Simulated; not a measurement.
# C3HN3O3Sn at 9 levels of theory: results, times and hardware

C3HN3O3Sn has 11 atoms, and is taken here as neutral and with spin multiplicity 1. A run at the CCSD(T)/def2-SVP level (157 basis functions) took 3.2 s, on one NVIDIA H100 GPU and 2 threads of an AMD EPYC 7R13 (Zen 3), building on an earlier run.

Neighbour distances: Sn–N 2.02 Å, C–O 1.17 Å, C–N 1.21 Å, Sn–H 1.68 Å. Single points, computed with an electronic-structure code. Settings: no search from other starts; core potential; started from an earlier run. Hardware for each run: one NVIDIA H100 GPU and 2 threads of an AMD EPYC 7R13 (Zen 3).

| Method | Basis | Energy (hartree) | Correlation energy (hartree) | HOMO–LUMO gap (eV) | Dipole (D) | Wall time | Notes |
| --- | --- | --- | --- | --- | --- | --- | --- |
| PBE-D4 | def2-TZVP (335 functions) | −718.90887 | – | 4.53 | – | 2.6 s |  |
| r²SCAN-D4 | def2-TZVP (335 functions) | −719.27094 | – | 5.08 | 4.10 | 3.8 s | also forces |
| HSE06-D4 | def2-TZVP (335 functions) | −718.86519 | – | 6.13 | – | 2.4 s |  |
| PBE0-D4 | def2-TZVP (335 functions) | −718.88998 | – | 6.90 | – | 2.7 s |  |
| ωB97M-V | def2-TZVP (335 functions) | −719.26151 | – | 11.22 | – | 6.0 s |  |
| B2PLYP | def2-TZVP (335 functions) | −718.88554 | – | – | – | 3.2 s | 13 frozen orbitals |
| MP2 | def2-TZVP (335 functions) | −717.77644 | −1.99936 | – | – | 2.1 s | 13 frozen orbitals |
| RPA@PBE | def2-TZVP (335 functions) | −718.60011 | −2.96131 | – | – | 3.7 s | 13 frozen orbitals |
| CCSD(T) | def2-SVP (157 functions) | −716.69304 | −1.53919 | – | – | 3.2 s | 13 frozen orbitals |

No ratio to PBE-D4/def2-TZVP is drawn for the higher levels, because of different settings or a start from an earlier run.

The CCSD(T)/def2-SVP run was launched with `dft run in.yaml --threads 2 --pin off --events-out ev --progress --plain --max-ram 22528MiB --backend cuda --devices 0, --max-vram 18GiB`.

Each time is the wall time of a single run on a shared host, where other jobs can slow it. Other jobs may have used the GPU too. The times of the program are those of a development build of December 2026. The results hold for the settings shown, and need not be converged.
